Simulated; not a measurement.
# C3H8OSi at 2 levels of theory: results, times and hardware

C3H8OSi has 13 atoms, and is taken here with a charge of +1 and with spin multiplicity 2. A run at the PBE-QIDH/cc-pVTZ level (266 basis functions) needed 3.0 min, on 4 threads of an Arm Neoverse V1. Every run below took under five minutes.

Neighbour distances include: Si–O 1.67 Å, Si–C 1.88 to 2.27 Å, C–O 1.45 Å, C–C 1.52 to 1.55 Å. Single points with forces, run with an electronic-structure code. Each run used 4 threads of an Arm Neoverse V1.
- ωB97M-V (aug-cc-pVDZ, 191 functions; restricted open-shell; no search from other starts; density fitting): 21 s; energy −483.38296 hartree
- PBE-QIDH (cc-pVTZ, 266 functions; 9 frozen orbitals; unrestricted): 3.0 min; energy −483.09722 hartree

No cost ratio is given, since the runs differ in settings.

The PBE-QIDH/cc-pVTZ run was launched with `dft run in.yaml --threads 4 --pin off --events-out ev --progress --plain --max-ram 10444MiB`.

Each time is the wall time of a single run on a shared host, where other jobs can slow it. The program was a development build of December 2026, and later builds may differ in speed. Unless noted, its times include a search for a lower state from other starts. Results belong to these settings; their convergence is not shown here.
